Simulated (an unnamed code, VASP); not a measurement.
# LuP5 at 2 levels of theory: results, times and hardware

The system is a crystal of composition LuP5. A relaxation of cell and atoms at the r²SCAN+rVV10 level (6 atoms, 8×8×4 k mesh) finished in 2.9 min in the unnamed code, on 2 threads of an Arm Neoverse V1.

Starting cell: 6 atoms, space group C2/m, edges of 5.284, 5.284 and 5.745 Å, angles of 106.1°, 106.1° and 38.2°, 15.79 Å³ per atom. Relaxation of cell and atoms, computed with the unnamed code. Settings: plane waves to 500 eV with PAW; an 8×8×4 k mesh; no spin polarisation. r²SCAN+rVV10 took 2.9 min on 2 threads of an Arm Neoverse V1. Result: relaxed volume 16.21 Å³/atom, no gap.

The cell is the same as at the start above. Single point with forces and stress, run with VASP 6.6.1. Settings: plane waves to 600 eV with PAW (Lu, P); a 6×6×4 k mesh; no spin polarisation; PBEsol with 1 MPI rank on an AMD EPYC (Zen 5). Result: no gap, pressure 0.1 GPa, largest force 0.018 eV/Å.

The r²SCAN+rVV10 run was launched with `dft run input.yaml --threads 2 --pin off --max-ram 2211MiB --backend cpu --events-out ev --progress --plain --runs-dir out`.

Each time is the wall time of a single run on a host shared with other jobs, which makes it rough. The times of the unnamed code are those of a development build of December 2026. Results belong to these settings; their convergence is not shown here.
